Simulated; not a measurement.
# What HF and r²SCAN cost for C3H5BeF

C3H5BeF has 10 atoms, and is taken here as neutral and with spin multiplicity 1. A run at the r²SCAN-D4/def2-SVP level (90 basis functions) needed 1.4 s, on 2 threads of an Arm Neoverse V1. Every run below took under ten seconds.

Neighbour distances: Be–F 1.39 Å, C–C 1.34 to 1.47 Å, Be–C 1.73 to 1.94 Å, C–H 1.08 to 1.09 Å. Single points, run with an electronic-structure code. Each run used 2 threads of an Arm Neoverse V1.
- r²SCAN-D4 (def2-SVP, 90 functions; no search from other starts): 1.4 s; energy −231.65444 hartree
- HF (STO-3G, 30 functions): 0.20 s; energy −227.61822 hartree

No ratio is drawn from the two times, since the runs differ in settings.

The r²SCAN-D4/def2-SVP run was launched with `dft run input.yaml --threads 2 --pin off --max-ram 4350MiB --events-out events.jsonl --progress --plain --runs-dir runs`.

Each time is the wall time of a single run on a host shared with other jobs, which makes it rough. The program was a development build of December 2026, and later builds may differ in speed. Unless noted, its times include a search for a lower state from other starts. Results belong to these settings; their convergence is not shown here.
